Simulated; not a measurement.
# The cost of calculations on CBLi

CBLi (SMILES [Li][B-]#[C]) has 3 atoms, and is taken here with a charge of −1 and with spin multiplicity 2. A run at the CCSD(T)/def2-TZVPPD level (96 basis functions) took 13 s, on 2 threads of an Arm Neoverse V2.

Neighbour distances: B–C 1.43 Å, Li–B 2.15 Å. Single points, computed with an electronic-structure code. Settings: unrestricted. Hardware for each run: 2 threads of an Arm Neoverse V2.

| Method | Basis | Energy (hartree) | Correlation energy (hartree) | Wall time | Notes |
| --- | --- | --- | --- | --- | --- |
| PBE0 | def2-TZVPD (91 functions) | −70.19389 | – | 33 s | also forces |
| CCSD(T) | def2-TZVPPD (96 functions) | −70.11539 | −0.25755 | 13 s | 2 frozen orbitals |

No cost ratio is given, since the runs differ in settings. The highest filled level lies above zero in at least one run, where the extra charge is then held only by the finite basis. ⟨S²⟩ of the unrestricted determinant reaches 1.77, against 0.75 for a pure spin state.

Another geometry was used too. Neighbour distances: B–C 1.35 Å, Li–B 1.95 Å. Single point, computed with an electronic-structure code. Settings: def2-SVPD (52 functions); unrestricted; no search from other starts. r²SCAN-D4 took 1.2 s on 2 threads of an Arm Neoverse V2. Result: energy −70.17365 hartree.

⟨S²⟩ of the unrestricted determinant reaches 1.07, against 0.75 for a pure spin state.

The CCSD(T)/def2-TZVPPD run was launched with `dft run input.yaml --threads 2 --pin off --max-ram 4350MiB --events-out events.jsonl --progress --plain --runs-dir runs`.

Times are wall-clock times, each measured once on a host shared with other jobs, which makes it rough. The program was a development build of December 2026, and later builds may differ in speed. Unless noted, its times include a search for a lower state from other starts. Results belong to these settings; their convergence is not shown here.
